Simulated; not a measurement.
# How long does CCSD(T) take for B2H2?

B2H2 has 4 atoms, and is taken here with a charge of +1 and with spin multiplicity 4, which need not be its ground state. A run at the CCSD(T)/def2-TZVPP level (90 basis functions) finished in 0.75 s, on 4 threads of an AMD EPYC 9R45 (Zen 5), building on an earlier run. Every run below took under ten seconds.

Neighbour distances: B–B 1.62 Å, B–H 1.18 to 1.39 Å. Single points, computed with an electronic-structure code. Settings: unrestricted; no search from other starts. Hardware for each run: 4 threads of an AMD EPYC 9R45 (Zen 5).

| Method | Basis | Energy (hartree) | Correlation energy (hartree) | Wall time | Notes |
| --- | --- | --- | --- | --- | --- |
| PBE-D4 | def2-TZVP (74 functions) | −50.24802 | – | 0.20 s | started from an earlier run |
| r²SCAN-D4 | def2-TZVP (74 functions) | −50.31008 | – | 0.35 s | started from an earlier run |
| HF | 6-31G (22 functions) | −49.98859 | – | 0.05 s |  |
| B3LYP-D4 | def2-TZVP (74 functions) | −50.34080 | – | 0.25 s | started from an earlier run |
| HSE06-D4 | def2-TZVP (74 functions) | −50.25860 | – | 0.25 s | started from an earlier run |
| r²SCANh-D4 | def2-TZVP (74 functions) | −50.30868 | – | 0.35 s | started from an earlier run |
| MP2 | def2-TZVP (74 functions) | −50.15658 | −0.11601 | 0.10 s | 2 frozen orbitals; started from an earlier run |
| RPA@PBE | def2-TZVP (74 functions) | −50.29814 | −0.27196 | 0.25 s | 2 frozen orbitals; started from an earlier run |
| CCSD(T) | def2-TZVPP (90 functions) | −50.18999 | −0.14889 | 0.75 s | 2 frozen orbitals; started from an earlier run |

No ratio to PBE-D4/def2-TZVP is drawn for the higher levels, because of different settings or a start from an earlier run.

The CCSD(T)/def2-TZVPP run was launched with `dft run in.yaml --threads 4 --pin off --events-out ev --progress --plain --max-ram 3916MiB`.

Each time is the wall time of a single run on a shared host, where other jobs can slow it. The times of the program are those of a development build of December 2026. Results belong to these settings; their convergence is not shown here.
